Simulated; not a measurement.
# Timings for SnTeO3: PBE and r²SCAN

The system is a periodic cell of composition SnTeO3. A run at the r²SCAN level (10 atoms, 6×6×4 k mesh) needed 4.2 min, on 1 thread of an AMD EPYC 9R45 (Zen 5). Every run below took under five minutes.

Cell: 10 atoms, space group P-1, edges of 4.909, 5.714 and 7.471 Å, angles of 80.1°, 73.9° and 82.7°, 19.77 Å³ per atom. Single points with forces and stress, computed with an electronic-structure code. Settings: no spin polarisation. Each run used 1 thread of an AMD EPYC 9R45 (Zen 5).
- PBE (plane waves to 420 eV with PAW; 4×4×2 mesh): 5.8 s; gap 2.17 eV, pressure 0.0 GPa, largest force 0.004 eV/Å
- r²SCAN (plane waves to 500 eV with PAW; 6×6×4 mesh; also bands on a path, DOS, Bader charges and populations): 4.2 min; gap 2.38 eV, pressure −4.0 GPa, largest force 0.693 eV/Å

No ratio is drawn from the two times, since the runs differ in settings.

The r²SCAN run was launched with `dft run input.yaml --threads 1 --pin off --max-ram 2560MiB --backend cpu --events-out ev --progress --plain --runs-dir out`.

Times are wall-clock times, each measured once on a shared host, where other jobs can slow it. The times of the program are those of a development build of December 2026. Gaps are read on the k mesh, which can miss the band edges. Results belong to these settings; their convergence is not shown here.
